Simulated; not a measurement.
# ZrAuIn: results and run times by method

The system is a crystal of composition ZrAuIn. A relaxation of cell and atoms at the r²SCAN level (3 atoms, 10×10×10 k mesh) took 74 s, on 1 thread of an Arm Neoverse V2. Every run below took under five minutes.

Starting cell: 3 atoms, space group F-43m, edges of 4.576 Å, angles of 60°, 22.58 Å³ per atom. Relaxations of cell and atoms, computed with an electronic-structure code. Settings: a 10×10×10 k mesh; no spin polarisation.

| Method | Basis | Relaxed volume (Å³/atom) | Gap (eV) | Wall time | Hardware |
| --- | --- | --- | --- | --- | --- |
| PBE | PAW, 420 eV | 22.97 | 0.46 | 76 s | 1 thread, Intel Xeon Platinum 8488C (Sapphire Rapids) |
| r²SCAN | PAW, 500 eV | 22.55 | 0.60 | 74 s | 1 thread, Arm Neoverse V2 |

No cost ratio is given, since the runs differ in hardware and settings.

The r²SCAN run was launched with `dft run input.yaml --threads 1 --pin off --max-ram 2560MiB --backend cpu --events-out ev --progress --plain --runs-dir out`.

Times are wall-clock times, each measured once on a shared host, where other jobs can slow it. The times of the program are those of a development build of December 2026. Gaps are read on the k mesh, which can miss the band edges. Results belong to these settings; their convergence is not shown here.
